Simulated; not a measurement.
# What r²SCAN and CCSD(T) cost for CH3GeN

CH3GeN (SMILES [N-]=[CH][GeH2]) has 6 atoms, and is taken here with a charge of −1 and with spin multiplicity 2. A run at the CCSD(T)/def2-SVPD level (102 basis functions) took 29 s, on 2 threads of an Intel Xeon Platinum 8259CL (Cascade Lake).

Neighbour distances: Ge–C 2.16 Å, C–N 1.22 Å, Ge–H 1.62 Å, C–H 1.12 Å. Single points, run with an electronic-structure code. Settings: unrestricted. Each one ran with 2 threads of an Intel Xeon Platinum 8259CL (Cascade Lake).

| Method | Basis | Energy (hartree) | Correlation energy (hartree) | Wall time | Notes |
| --- | --- | --- | --- | --- | --- |
| MP2 | def2-TZVPPD (179 functions) | −2170.00649 | −0.58844 | 7.8 s | 11 frozen orbitals |
| CCSD(T) | def2-SVPD (102 functions) | −2169.62124 | −0.57447 | 29 s | 11 frozen orbitals |

No ratio is drawn from the two times, since the runs differ in settings.

Another geometry was used too. Neighbour distances: Ge–C 2.13 Å, C–N 1.20 Å, Ge–H 1.72 Å, C–H 1.10 Å. Single point, computed with an electronic-structure code. Settings: def2-SVPD (102 functions); unrestricted; no search from other starts. r²SCAN-D4 took 3.9 s on 2 threads of an Intel Xeon Platinum 8259CL (Cascade Lake). Result: energy −2171.23286 hartree.

The highest filled level lies above zero in at least one run, where the extra charge is then held only by the finite basis.

The CCSD(T)/def2-SVPD run was launched with `dft run input.yaml --threads 2 --pin off --max-ram 4350MiB --events-out events.jsonl --progress --plain --runs-dir runs`.

Times are wall-clock times, each measured once on a host shared with other jobs, which makes it rough. The times of the program are those of a development build of December 2026. Unless noted, its times include a search for a lower state from other starts. The results hold for the settings shown, and need not be converged.
